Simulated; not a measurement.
# Timings for C4H4BBrS: r²SCAN, CCSD(T) and more

C4H4BBrS (SMILES SC1=CC=CB1Br) has 11 atoms, and is taken here as neutral and with spin multiplicity 1. A run at the CCSD(T)/def2-SVP level (140 basis functions) needed 19 s, on 2 threads of an Intel Xeon 6975P-C (Granite Rapids).

Neighbour distances include: B–Br 1.91 Å, C–S 1.74 Å, C–C 1.37 to 1.49 Å, B–C 1.54 to 1.61 Å. Single points, computed with an electronic-structure code. Each one ran with 2 threads of an Intel Xeon 6975P-C (Granite Rapids).

| Method | Basis | Energy (hartree) | Correlation energy (hartree) | HOMO–LUMO gap (eV) | Dipole (D) | Wall time | Notes |
| --- | --- | --- | --- | --- | --- | --- | --- |
| PBE0 | def2-SVPD (200 functions) | −3150.81880 | – | 2.92 | 1.01 | 6.0 s | also forces |
| MP2 | def2-TZVPP (301 functions) | −3149.66573 | −1.16773 | – | – | 15 s | 19 frozen orbitals |
| CCSD(T) | def2-SVP (140 functions) | −3148.89377 | −1.04172 | – | – | 19 s | 19 frozen orbitals |

No ratio to PBE0/def2-SVPD is drawn for MP2/def2-TZVPP or CCSD(T)/def2-SVP, since the runs differ in settings.

Another geometry was used too. Neighbour distances include: B–Br 1.86 Å, C–S 1.75 Å, C–C 1.35 to 1.47 Å, B–C 1.55 to 1.60 Å. Single point, computed with an electronic-structure code. Settings: def2-SVP (140 functions); no search from other starts. r²SCAN-D4 took 1.8 s on 2 threads of an Intel Xeon 6975P-C (Granite Rapids). Result: energy −3151.31652 hartree, HOMO–LUMO gap 1.37 eV.

The CCSD(T)/def2-SVP run was launched with `dft run input.yaml --threads 2 --pin off --max-ram 5220MiB --events-out events.jsonl --progress --plain --runs-dir runs`.

Times are wall-clock times, each measured once on a host shared with other jobs, which makes it rough. The times of the program are those of a development build of December 2026. Unless noted, its times include a search for a lower state from other starts. The results hold for the settings shown, and need not be converged.
